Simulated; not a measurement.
# The cost of calculations on C4H4BNO3

C4H4BNO3 (SMILES BC1OC(=O)OC1C#N) has 13 atoms, and is taken here as neutral and with spin multiplicity 1. A run at the CCSD(T)/def2-SVP level (146 basis functions) finished in 2.4 min, on 2 threads of an Intel Xeon at 2.5 GHz (Skylake/Cascade Lake). Every run below took under five minutes.

Neighbour distances include: C–O 1.18 to 1.43 Å, C–N 1.16 Å, C–C 1.48 to 1.55 Å, B–C 1.57 Å. Single points, computed with an electronic-structure code. Each one ran with 2 threads of an Intel Xeon at 2.5 GHz (Skylake/Cascade Lake).
- MP2 (def2-TZVPP, 335 functions; 9 frozen orbitals): 42 s; energy −459.25979 hartree, correlation energy −1.58480 hartree
- CCSD(T) (def2-SVP, 146 functions; 9 frozen orbitals): 2.4 min; energy −458.49979 hartree, correlation energy −1.36469 hartree

No ratio is drawn from the two times, since the runs differ in settings.

Another geometry was used too. Neighbour distances include: C–O 1.18 to 1.43 Å, C–N 1.14 Å, C–C 1.45 to 1.57 Å, B–C 1.58 Å. Single point, computed with an electronic-structure code. Settings: def2-SVP (146 functions); no search from other starts. r²SCAN-D4 took 7.8 s on 2 threads of an Intel Xeon at 2.5 GHz (Skylake/Cascade Lake). Result: energy −459.45947 hartree, HOMO–LUMO gap 4.23 eV.

The CCSD(T)/def2-SVP run was launched with `dft run input.yaml --threads 2 --pin off --max-ram 5220MiB --events-out events.jsonl --progress --plain --runs-dir runs`.

Times are wall-clock times, each measured once on a host shared with other jobs, which makes it rough. The program was a development build of December 2026, and later builds may differ in speed. Unless noted, its times include a search for a lower state from other starts. The results hold for the settings shown, and need not be converged.
